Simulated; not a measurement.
The cost of calculations on CsH3O2

The system is a crystal of composition CsH3O2. A run at the PBE0 level (12 atoms, 4×4×4 k mesh) took 32 s, on 4 threads of an AMD EPYC 9R45 (Zen 5).

Starting cell: 12 atoms, space group I4_1/amd, edges of 8.330 Å, angles of 149.5°, 149.5° and 43.7°, 12.37 Å³ per atom. Relaxations of cell and atoms, run with an electronic-structure code. Settings: a 6×6×6 k mesh; no spin polarisation.

Method  Basis                         Relaxed volume (Å³/atom)  Gap (eV)  Wall time  Hardware
PBE     PAW, 420 eV                   11.55                     4.72      2.3 min    1 thread, Intel Xeon at 2.5 GHz (Skylake/Cascade Lake)
r²SCAN  PAW (an earlier set), 500 eV  11.08                     5.37      10 s       4 threads, AMD EPYC 9R45 (Zen 5)

No cost ratio is given, since the runs differ in hardware and settings.

Another cell: 12 atoms, space group I4_1/amd, edges of 7.778 Å, angles of 147.8°, 147.8° and 46.2°, 11.08 Å³ per atom. Single point with forces, stress, DOS, Bader charges, populations and fields on a grid, computed with an electronic-structure code. Settings: plane waves to 420 eV with PAW (an earlier set); a 4×4×4 k mesh; no spin polarisation. PBE0 took 32 s on 4 threads of an AMD EPYC 9R45 (Zen 5). Result: gap 7.20 eV, pressure −0.1 GPa.

The PBE0 run was launched with:
    dft run input.yaml --threads 4 --pin off --max-ram 10240MiB --backend cpu --events-out ev --progress --plain --runs-dir out

Each time is the wall time of a single run on a host shared with other jobs, which makes it rough. The program was a development build of December 2026, and later builds may differ in speed. Gaps are read on the k mesh, which can miss the band edges. Results belong to these settings; their convergence is not shown here.
